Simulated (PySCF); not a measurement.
# C4H4LiN2: results and run times by method

C4H4LiN2 has 11 atoms, and is taken here with a charge of +1 and with spin multiplicity 1. A run at the HSE06/def2-TZVP level (224 basis functions) finished in 39 s in PySCF, on 1 thread of an Arm Neoverse N1.

Neighbour distances include: N–N 1.32 Å, C–N 1.32 Å, C–C 1.38 to 1.40 Å, Li–N 1.92 Å. Single points, run with PySCF 2.14.0 (with in-house routines). Settings: def2-TZVP (224 functions); density fitting. Each run used 1 thread of an Arm Neoverse N1.

| Method | Energy (hartree) | HOMO–LUMO gap (eV) | Wall time |
| --- | --- | --- | --- |
| HSE06 | −271.45240 | 5.71 | 39 s |
| PBE0-D3(BJ) | −271.43597 | 6.50 | 18 s |
| ωB97X-D3(BJ) | −271.86481 | 11.18 | 21 s |

Times are wall-clock times, each measured once on a shared host, where other jobs can slow it. Results belong to these settings; their convergence is not shown here.
